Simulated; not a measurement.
# Timings for C8H5N: HF and r²SCAN

C8H5N (SMILES C#CC1=C(C#N)CC1=C) has 14 atoms, and is taken here as neutral and with spin multiplicity 1. A run at the r²SCAN-D4/def2-SVP level (151 basis functions) took 2.1 s, on 4 threads of an Arm Neoverse V1. Every run below took under ten seconds.

Neighbour distances: C–N 1.15 Å, C–C 1.20 to 1.52 Å, C–H 1.05 to 1.09 Å. Single points, computed with an electronic-structure code. Each one ran with 4 threads of an Arm Neoverse V1.

| Method | Basis | Energy (hartree) | Wall time | Notes |
| --- | --- | --- | --- | --- |
| r²SCAN-D4 | def2-SVP (151 functions) | −361.96964 | 2.1 s | no search from other starts |
| HF | STO-3G (50 functions) | −355.68376 | 0.20 s |  |

No cost ratio is given, since the runs differ in settings.

The r²SCAN-D4/def2-SVP run was launched with `dft run input.yaml --threads 4 --pin off --max-ram 7830MiB --events-out events.jsonl --progress --plain --runs-dir runs`.

Each time is the wall time of a single run on a shared host, where other jobs can slow it. The program was a development build of December 2026, and later builds may differ in speed. Unless noted, its times include a search for a lower state from other starts. Results belong to these settings; their convergence is not shown here.
